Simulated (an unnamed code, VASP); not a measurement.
# What PBE and r²SCAN cost for CoPt3S6

The system is a crystal of composition CoPt3S6. A run at the r²SCAN+U level (10 atoms, 4×4×6 k mesh) needed 17 min in VASP, with 4 MPI ranks on an Intel Xeon Platinum 8375C (Ice Lake).

Starting cell: 10 atoms, space group Cmmm, edges of 7.251, 7.251 and 3.712 Å, angles of 90°, 90° and 108.6°, 18.49 Å³ per atom. Relaxation of cell and atoms, run with the unnamed code. Further output: populations and fields on a grid. Settings: plane waves to 420 eV with PAW; a 6×6×10 k mesh; spin-polarised; PBE+U (U = 3.32 eV on Co). Result: relaxed volume 18.48 Å³/atom, no gap, net moment 2.94 μB.

Another cell: 10 atoms, space group Cmmm, edges of 7.247, 7.247 and 3.670 Å, angles of 90°, 90° and 108.6°, 18.27 Å³ per atom. Single point with forces, stress and populations, run with VASP 6.6.1. Settings: plane waves to 660 eV with PAW (Co, Pt, S); a 4×4×6 k mesh; spin-polarised. r²SCAN+U (U = 3.32 eV on Co) took 17 min with 4 MPI ranks on an Intel Xeon Platinum 8375C (Ice Lake). Result: no gap, pressure −0.1 GPa, largest force 0.046 eV/Å, net moment 2.97 μB.

The time of r²SCAN+U includes a first step with PBE, which took 6.2 min.

Each step of the r²SCAN+U run was launched with `mpirun -np 4 vasp_std > vasp.out`.

Each time is the wall time of a single run on a host shared with other jobs, which makes it rough. Some runs may not have reached the lowest state. Results belong to these settings; their convergence is not shown here.
